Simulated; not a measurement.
# What HF and r²SCAN cost for Si2HF2

Si2HF2 has 5 atoms, and is taken here with a charge of −1 and with spin multiplicity 1. A run at the r²SCAN-D4/def2-SVPD level (102 basis functions) finished in 5.7 s, on 1 thread of an AMD EPYC (Zen 3). Every run below took under ten seconds.

Neighbour distances: Si–Si 2.23 Å, Si–F 1.73 Å. No bond of normal length joins Si2F2 and H, which come within 2.34 Å. Single points, computed with an electronic-structure code. Hardware for each run: 1 thread of an AMD EPYC (Zen 3).
- r²SCAN-D4 (def2-SVPD, 102 functions; no search from other starts): 5.7 s; energy −778.85529 hartree, HOMO–LUMO gap 1.77 eV
- HF (STO-3G, 29 functions): 0.44 s; energy −767.53418 hartree

No cost ratio is given, since the runs differ in settings. The highest filled level lies above zero in at least one run, where the extra charge is then held only by the finite basis.

The r²SCAN-D4/def2-SVPD run was launched with `dft run input.yaml --threads 1 --pin off --max-ram 2610MiB --events-out events.jsonl --progress --plain --runs-dir runs`.

Times are wall-clock times, each measured once on a host shared with other jobs, which makes it rough. The program was a development build of December 2026, and later builds may differ in speed. Unless noted, its times include a search for a lower state from other starts. Results belong to these settings; their convergence is not shown here.
